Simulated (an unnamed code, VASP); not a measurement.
# HfCuSn: results and run times by method

The system is a crystal of composition HfCuSn. A run at the r²SCAN level (6 atoms, 7×7×4 k mesh) finished in 8.0 min in VASP, with 1 MPI rank on a virtual AMD Turin.

Cell: 6 atoms, space group P6_3mc, edges of 4.437, 4.437 and 6.303 Å, angles of 90°, 90° and 120°, 17.91 Å³ per atom. Single points with forces and stress, run with VASP 6.6.1. Settings: plane waves to 520 eV with PAW (Cu, Hf_pv, Sn_d); no spin polarisation. Each run used 1 MPI rank on a virtual AMD Turin.

| Method | k mesh | Gap (eV) | Pressure (GPa) | Largest force (eV/Å) | Wall time |
| --- | --- | --- | --- | --- | --- |
| PBEsol | 5×5×3 | none | −0.2 | 0.005 | 70 s |
| r²SCAN | 7×7×4 | none | 2.5 | 0.012 | 8.0 min |

No ratio is drawn from the two times, since the runs differ in settings. The time of r²SCAN includes a first step with PBE, which took 1.8 min. A busy host probably lengthened the runs of PBEsol and r²SCAN.

Starting cell: 6 atoms, space group P6_3mc, edges of 4.485, 4.485 and 6.485 Å, angles of 90°, 90° and 120°, 18.83 Å³ per atom. Relaxation of cell and atoms, computed with the unnamed code. Settings: plane waves to 500 eV with PAW; a 9×9×6 k mesh; no spin polarisation; r²SCAN. Result: relaxed volume 18.35 Å³/atom, no gap.

Each step of the r²SCAN (VASP) run was launched with `mpirun -np 1 vasp_std > vasp.out`.

Each time is the wall time of a single run on a shared host, where other jobs can slow it. Results belong to these settings; their convergence is not shown here.
